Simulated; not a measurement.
# C3H4F3N at 2 levels of theory: results, times and hardware

C3H4F3N (SMILES N=CCC(F)(F)F) has 11 atoms, and is taken here as neutral and with spin multiplicity 3, which need not be its ground state. A run at the PBE0/def2-SVPD level (181 basis functions) needed 15 s, on 2 threads of an Intel Xeon Platinum 8259CL (Cascade Lake). Every run below took under a minute.

Neighbour distances include: C–F 1.33 to 1.34 Å, C–N 1.27 Å, C–C 1.50 to 1.51 Å, N–H 1.02 Å. Single point, computed with an electronic-structure code. Settings: def2-SVPD (181 functions); unrestricted. PBE0 took 15 s on 2 threads of an Intel Xeon Platinum 8259CL (Cascade Lake). Result: energy −470.03432 hartree.

Another geometry was used too. Neighbour distances include: C–F 1.34 Å, C–N 1.25 Å, C–C 1.50 to 1.52 Å, N–H 1.02 Å. Single point, computed with an electronic-structure code. Settings: def2-SVP (118 functions); unrestricted; no search from other starts. r²SCAN-D4 took 4.8 s on 2 threads of an Intel Xeon Platinum 8259CL (Cascade Lake). Result: energy −470.26312 hartree.

The PBE0/def2-SVPD run was launched with `dft run input.yaml --threads 2 --pin off --max-ram 4350MiB --events-out events.jsonl --progress --plain --runs-dir runs`.

Each time is the wall time of a single run on a host shared with other jobs, which makes it rough. The program was a development build of December 2026, and later builds may differ in speed. Unless noted, its times include a search for a lower state from other starts. Results belong to these settings; their convergence is not shown here.
